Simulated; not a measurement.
# FeSi128: results and run times by method

The system is a supercell of composition FeSi128 with a charge of +2 per cell. A run at the HSE06 level (129 atoms, 1×1×1 shifted k mesh) finished in 4.2 min, on one NVIDIA GB300 GPU and 8 threads of an Arm Neoverse V2. Every run below took under five minutes.

Cell: 129 atoms, edges of 15.366 Å, angles of 60°, 19.89 Å³ per atom. Single point with forces, populations and analysis of states, computed with an electronic-structure code. Settings: plane waves to 420 eV with PAW; a 1×1×1 shifted k mesh; spin-polarised; symmetry off. HSE06 took 4.2 min on one NVIDIA GB300 GPU and 8 threads of an Arm Neoverse V2. Result: largest force 0.460 eV/Å.

At one k point in this cell, the results of HSE06 may be off.

Starting cell: 129 atoms, edges of 15.366 Å, angles of 60°, 19.89 Å³ per atom. Its atoms' positions may differ from those above. Relaxation of the atoms, computed with an electronic-structure code. Further output: populations. Settings: plane waves to 420 eV with PAW; a 1×1×1 shifted k mesh; spin-polarised; symmetry off. PBEsol took 9.5 s on one NVIDIA GB200 GPU and 8 threads of an Arm Neoverse V2. Result: gap 0.12 eV, net moment 3.99 μB.

The HSE06 run was launched with `dft run in.yaml --threads 8 --pin off --max-ram 118750MiB --runs-dir r --events-out ev --progress --plain --backend cuda --devices 0,`.

Each time is the wall time of a single run on a host shared with other jobs, which makes it rough. Other jobs may have used the GPU too. The times of the program are those of a development build of December 2026. With spin, its times can include a search for a lower state. Gaps lie between the cell's highest filled and lowest empty level on the k mesh. The results hold for the settings shown, and need not be converged.
